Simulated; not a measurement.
# How long does r²SCAN take for CHBClIn2?

CHBClIn2 has 6 atoms, and is taken here as neutral and with spin multiplicity 2. A run at the r²SCAN-D4/def2-SVP level (103 basis functions) took 6.0 s, on 2 threads of an Arm Neoverse V1.

Neighbour distances include: In–In 3.54 Å, In–Cl 2.42 Å, In–C 2.36 Å, In–B 2.46 Å. Single points, computed with an electronic-structure code. Settings: unrestricted. Each one ran with 2 threads of an Arm Neoverse V1.

| Method | Basis | Energy (hartree) | Wall time | Notes |
| --- | --- | --- | --- | --- |
| r²SCAN-D4 | def2-SVP (103 functions) | −903.88497 | 6.0 s | no search from other starts; core potential |
| HF | STO-3G (74 functions) | −11882.61834 | 14 s |  |

No cost ratio is given, since the runs differ in settings. ⟨S²⟩ of the unrestricted determinant reaches 1.17, against 0.75 for a pure spin state.

The r²SCAN-D4/def2-SVP run was launched with `dft run input.yaml --threads 2 --pin off --max-ram 4350MiB --events-out events.jsonl --progress --plain --runs-dir runs`.

Times are wall-clock times, each measured once on a host shared with other jobs, which makes it rough. The program was a development build of December 2026, and later builds may differ in speed. Unless noted, its times include a search for a lower state from other starts. The results hold for the settings shown, and need not be converged.
